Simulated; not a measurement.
# The cost of calculations on BSiHClF

BSiHClF (SMILES FB[Si]Cl) has 5 atoms, and is taken here as neutral and with spin multiplicity 3, which need not be its ground state. A run at the CCSD(T)/def2-TZVPP level (160 basis functions) took 36 s, on 2 threads of an Intel Xeon 6975P-C (Granite Rapids).

Neighbour distances: Si–Cl 2.05 Å, B–Si 1.90 Å, B–F 1.34 Å, B–H 1.17 Å. Single points, computed with an electronic-structure code. Settings: unrestricted. Hardware for each run: 2 threads of an Intel Xeon 6975P-C (Granite Rapids).
- r²SCAN-D4 (def2-SVP, 69 functions; no search from other starts): 0.84 s; energy −874.54428 hartree
- HF (STO-3G, 29 functions): 0.10 s; energy −863.19554 hartree

No cost ratio is given, since the runs differ in settings.

Another geometry was used too. Neighbour distances: Si–Cl 2.08 Å, B–Si 2.00 Å, B–F 1.33 Å, B–H 1.19 Å. Single point, run with an electronic-structure code. Settings: def2-TZVPP (160 functions); unrestricted. CCSD(T) (12 frozen orbitals) took 36 s on 2 threads of an Intel Xeon 6975P-C (Granite Rapids). Result: energy −873.90997 hartree, correlation energy −0.66917 hartree.

Another geometry was used too. Neighbour distances: Si–Cl 2.14 Å, B–Si 2.07 Å, B–F 1.33 Å, B–H 1.20 Å. Single point, computed with an electronic-structure code. Settings: def2-TZVPD (175 functions); unrestricted. PBE0 took 3.3 s on 2 threads of an Intel Xeon 6975P-C (Granite Rapids). Result: energy −874.64326 hartree.

The CCSD(T)/def2-TZVPP run was launched with `dft run input.yaml --threads 2 --pin off --max-ram 4350MiB --events-out events.jsonl --progress --plain --runs-dir runs`.

Each time is the wall time of a single run on a host shared with other jobs, which makes it rough. The program was a development build of December 2026, and later builds may differ in speed. Unless noted, its times include a search for a lower state from other starts. Results belong to these settings; their convergence is not shown here.
